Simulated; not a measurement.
# How long does r²SCAN take for ZnSi2NH7?

ZnSi2NH7 has 11 atoms, and is taken here as neutral and with spin multiplicity 1. A run at the r²SCAN-D4/def2-SVP level (116 basis functions) needed 3.0 s, on 2 threads of an Arm Neoverse V2. Every run below took under ten seconds.

Neighbour distances include: Zn–Si 2.44 to 2.45 Å, Si–N 1.93 Å, Zn–H 1.55 Å, Si–H 1.48 Å. Single points, run with an electronic-structure code. Hardware for each run: 2 threads of an Arm Neoverse V2.

| Method | Basis | Energy (hartree) | HOMO–LUMO gap (eV) | Wall time | Notes |
| --- | --- | --- | --- | --- | --- |
| r²SCAN-D4 | def2-SVP (116 functions) | −2416.73701 | 3.89 | 3.0 s | no search from other starts |
| HF | STO-3G (48 functions) | −2386.25338 | – | 2.5 s |  |

No cost ratio is given, since the runs differ in settings.

The r²SCAN-D4/def2-SVP run was launched with `dft run input.yaml --threads 2 --pin off --max-ram 4350MiB --events-out events.jsonl --progress --plain --runs-dir runs`.

Each time is the wall time of a single run on a shared host, where other jobs can slow it. The program was a development build of December 2026, and later builds may differ in speed. Unless noted, its times include a search for a lower state from other starts. The results hold for the settings shown, and need not be converged.
